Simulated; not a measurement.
# How long does RPA@PBE take for Hg2Br4?

Hg2Br4 has 6 atoms, and is taken here with a charge of −1 and with spin multiplicity 2. A run at the RPA@PBE/def2-SVPD level (234 basis functions) took 29 s, on 4 threads of an Arm Neoverse V2, building on an earlier run. Every run below took under a minute.

Neighbour distances: Hg–Hg 2.83 Å, Hg–Br 2.58 Å. Single points, computed with an electronic-structure code. Settings: unrestricted; core potential; started from an earlier run. Hardware for each run: 4 threads of an Arm Neoverse V2.

| Method | Basis | Energy (hartree) | Correlation energy (hartree) | Wall time | Notes |
| --- | --- | --- | --- | --- | --- |
| PBE-D4 | def2-SVP (192 functions) | −10601.12538 | – | 9.5 s |  |
| r²SCAN-D4 | def2-SVP (192 functions) | −10602.70772 | – | 19 s | no search from other starts |
| PBE0-D4 | def2-SVP (192 functions) | −10601.40295 | – | 13 s | no search from other starts |
| MP2 | def2-SVPD (234 functions) | −10595.41872 | −1.70910 | 26 s | 36 frozen orbitals; no search from other starts |
| RPA@PBE | def2-SVPD (234 functions) | −10595.93588 | −2.33629 | 29 s | 36 frozen orbitals; no search from other starts |

No ratio to PBE-D4/def2-SVP is drawn for the higher levels, since the runs differ in settings.

The RPA@PBE/def2-SVPD run was launched with `dft run in.yaml --threads 4 --pin off --events-out ev --progress --plain --max-ram 4787MiB`.

Times are wall-clock times, each measured once on a host shared with other jobs, which makes it rough. The times of the program are those of a development build of December 2026. Unless noted, its times include a search for a lower state from other starts. The results hold for the settings shown, and need not be converged.
